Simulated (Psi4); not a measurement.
# C2H5S at 3 levels of theory: results, times and hardware

C2H5S (SMILES C[CH]S) has 8 atoms, and is taken here as neutral and with spin multiplicity 4, which need not be its ground state. A run at the HSE06/aug-cc-pVDZ level (118 basis functions) needed 2.7 min in Psi4, on 1 thread of an Intel Xeon Platinum 8259CL (Cascade Lake).

Neighbour distances: C–S 1.73 Å, C–C 1.48 Å, S–H 1.33 Å, C–H 1.08 to 1.10 Å. Single points, run with Psi4 1.11. Settings: unrestricted. Each one ran with 1 thread of an Intel Xeon Platinum 8259CL (Cascade Lake).

| Method | Basis | Energy (hartree) | Dipole (D) | Wall time | Notes |
| --- | --- | --- | --- | --- | --- |
| HF | 3-21G (41 functions) | −473.47331 | 2.01 | 2.6 s | also forces |
| B3LYP | 6-31G* (56 functions) | −477.11837 | 1.33 | 35 s | also forces |
| HSE06 | aug-cc-pVDZ (118 functions) | −476.93802 | 2.39 | 2.7 min |  |

No ratio to HF/3-21G is drawn for B3LYP/6-31G* or HSE06/aug-cc-pVDZ, since the runs differ in settings.

The HSE06/aug-cc-pVDZ run was launched with `psi4 -i c2h5s.inp -o c2h5s.out -n 1`.

Each time is the wall time of a single run on a host shared with other jobs, which makes it rough. The results hold for the settings shown, and need not be converged.
